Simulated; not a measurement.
# The cost of calculations on LaCo4B

The system is a periodic cell of composition LaCo4B. A run at the r²SCAN level (36 atoms, 3×3×3 k mesh) needed 2.4 min, on 8 threads of an Arm Neoverse V1.

Cell: 36 atoms, space group P6/mmm, edges of 8.533 Å, angles of 62.9°, 13.00 Å³ per atom. Single point with forces, stress and populations, run with an electronic-structure code. Settings: plane waves to 420 eV with PAW; a 3×3×3 k mesh; spin-polarised. PBE took 76 s on 8 threads of an Arm Neoverse V1. Result: no gap, pressure −0.1 GPa, largest force 0.006 eV/Å, net moment 20.00 μB.

Another cell: 36 atoms, space group P6/mmm, edges of 8.476 Å, angles of 63.6°, 12.92 Å³ per atom. Single point with forces, stress and populations, run with an electronic-structure code. Settings: plane waves to 500 eV with PAW; a 3×3×3 k mesh; spin-polarised. r²SCAN took 2.4 min on 8 threads of an Arm Neoverse V1. Result: no gap, pressure −0.4 GPa, largest force 0.028 eV/Å, net moment 24.42 μB.

The r²SCAN run was launched with `dft run input.yaml --threads 8 --pin off --max-ram 14336MiB --backend cpu --events-out ev --progress --plain --runs-dir out`.

Each time is the wall time of a single run on a host shared with other jobs, which makes it rough. The program was a development build of December 2026, and later builds may differ in speed. Some runs may not have reached the lowest state. The results hold for the settings shown, and need not be converged.
